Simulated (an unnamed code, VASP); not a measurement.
# CuZn: PBEsol and r²SCAN

The system is a crystal of composition CuZn. A relaxation of cell and atoms at the r²SCAN level (4 atoms, 12×12×12 k mesh) finished in 58 s in the unnamed code, on 1 thread of an Arm Neoverse V1.

Starting cell: 4 atoms, space group Fd-3m, edges of 4.133 Å, angles of 60°, 12.48 Å³ per atom. Relaxation of cell and atoms, computed with the unnamed code. Settings: plane waves to 500 eV with PAW; a 12×12×12 k mesh; no spin polarisation. r²SCAN took 58 s on 1 thread of an Arm Neoverse V1. Result: relaxed volume 12.47 Å³/atom, no gap.

Another cell: 4 atoms, space group Fd-3m, edges of 4.117 Å, angles of 60°, 12.33 Å³ per atom. Single point, run with VASP 6.6.1. Settings: plane waves to 520 eV with PAW (Cu, Zn); a 12×12×12 k mesh; no spin polarisation; PBEsol. Result: no gap, pressure 0.7 GPa.

The r²SCAN run was launched with `dft run input.yaml --threads 1 --pin off --max-ram 2560MiB --backend cpu --events-out ev --progress --plain --runs-dir out`.

Each time is the wall time of a single run on a host shared with other jobs, which makes it rough. The times of the unnamed code are those of a development build of December 2026. The results hold for the settings shown, and need not be converged.
